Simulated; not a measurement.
# What PBE and CCSD(T) cost for CAlO

CAlO has 3 atoms, and is taken here as neutral and with spin multiplicity 6, which need not be its ground state. A run at the CCSD(T)/def2-QZVPP level (184 basis functions) finished in 31 s, on 4 threads of an Intel Xeon 6975P-C (Granite Rapids).

Neighbour distances: Al–O 1.60 Å, Al–C 1.89 Å. Single points, run with an electronic-structure code.

| Method | Basis | Energy (hartree) | Correlation energy (hartree) | Dipole (D) | Wall time | Hardware | Notes |
| --- | --- | --- | --- | --- | --- | --- | --- |
| PBE | cc-pVDZ (46 functions) | −355.13781 | – | – | 3.2 s | 1 thread, Intel Xeon at 2.5 GHz | unrestricted |
| r²SCAN | cc-pVDZ (46 functions) | −355.33311 | – | 0.77 | 7.0 s | 1 thread, Intel Xeon at 2.5 GHz | unrestricted; also forces |
| HF | cc-pVDZ (46 functions) | −354.40933 | – | – | 2.0 s | 1 thread, Intel Xeon at 2.5 GHz | unrestricted |
| B3LYP | cc-pVDZ (46 functions) | −355.42294 | – | – | 2.9 s | 1 thread, Intel Xeon at 2.5 GHz | unrestricted |
| r²SCAN0 | cc-pVDZ (46 functions) | −355.31839 | – | – | 5.0 s | 1 thread, Intel Xeon at 2.5 GHz | unrestricted |
| ωB97X-V | cc-pVDZ (46 functions) | −355.31398 | – | – | 9.5 s | 1 thread, Intel Xeon at 2.5 GHz | unrestricted |
| B2PLYP | cc-pVDZ (46 functions) | −355.18674 | – | – | 4.7 s | 1 thread, Intel Xeon at 2.5 GHz | 7 frozen orbitals; unrestricted |
| RPA@PBE | cc-pVDZ (46 functions) | −354.82867 | −0.44420 | – | 6.0 s | 1 thread, Intel Xeon at 2.5 GHz | 7 frozen orbitals; unrestricted |
| SC-NEVPT2(5,10) | cc-pVDZ (46 functions) | −355.10484 | – | – | 42 s | 1 thread, Intel Xeon at 2.5 GHz | frozen core; restricted open-shell; scalar-relativistic |
| BCCD | cc-pVDZ (46 functions) | −354.67855 | −0.26922 | – | 16 s | 1 thread, Intel Xeon at 2.5 GHz | 7 frozen orbitals; unrestricted |
| CCSD(T) | cc-pVDZ (46 functions) | −354.69483 | −0.28555 | – | 37 s | 1 thread, Intel Xeon at 2.5 GHz | no frozen orbitals; unrestricted; density fitting; also forces |
| CCSD(T) | cc-pVTZ (94 functions) | −354.82137 | −0.35327 | – | 9.0 s | 1 × NVIDIA H100 + 2 threads, AMD EPYC 7R13 (Zen 3) | 7 frozen orbitals; unrestricted; also forces |
| CCSD(T) | def2-QZVPP (184 functions) | −354.86276 | −0.37691 | – | 31 s | 4 threads, Intel Xeon 6975P-C (Granite Rapids) | 7 frozen orbitals; unrestricted |
| CCSDT(Q) | cc-pVDZ (46 functions) | −354.68791 | −0.27857 | – | 87 s | 1 thread, Intel Xeon at 2.5 GHz | 7 frozen orbitals; unrestricted |

No ratio to PBE/cc-pVDZ is drawn for the higher levels, because of different hardware or settings or searches for a lower state.

The CCSD(T)/def2-QZVPP run was launched with `dft run in.yaml --threads 4 --pin off --events-out ev --progress --plain --max-ram 9574MiB`.

Each time is the wall time of a single run on a host shared with other jobs, which makes it rough. Other jobs may have used the GPU too. The times of the program are those of a development build of December 2026. Unless noted, its times include a search for a lower state from other starts. The results hold for the settings shown, and need not be converged.
